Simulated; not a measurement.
# How long does r²SCAN take for NaCu31O16?

The system is a supercell of composition NaCu31O16. A run at the r²SCAN level (48 atoms, 2×2×2 k mesh) finished in 77 s, on 4 threads of an Arm Neoverse V2.

Starting cell: 48 atoms, edges of 8.520 Å, angles of 90°, 12.88 Å³ per atom. Relaxation of the atoms, computed with an electronic-structure code. Further output: populations, fields on a grid and field gradients. Settings: plane waves to 420 eV with PAW; a 2×2×2 k mesh; no spin polarisation. PBE took 3.2 min on 4 threads of an Arm Neoverse V2. Result: gap 0.60 eV.

Cell: 48 atoms, edges of 8.520 Å, angles of 90°, 12.88 Å³ per atom. Its atoms' positions may differ from those above. Single point with forces, stress, populations and field gradients, run with an electronic-structure code. Settings: plane waves to 500 eV with PAW; a 2×2×2 k mesh; no spin polarisation. r²SCAN took 77 s on 4 threads of an Arm Neoverse V2. Result: gap 0.83 eV, pressure 0.4 GPa, largest force 0.200 eV/Å.

The r²SCAN run was launched with `dft run input.yaml --threads 4 --pin off --max-ram 8192MiB --backend cpu --events-out ev --progress --plain --runs-dir out`.

Each time is the wall time of a single run on a shared host, where other jobs can slow it. The program was a development build of December 2026, and later builds may differ in speed. Gaps lie between the cell's highest filled and lowest empty level on the k mesh. Results belong to these settings; their convergence is not shown here.
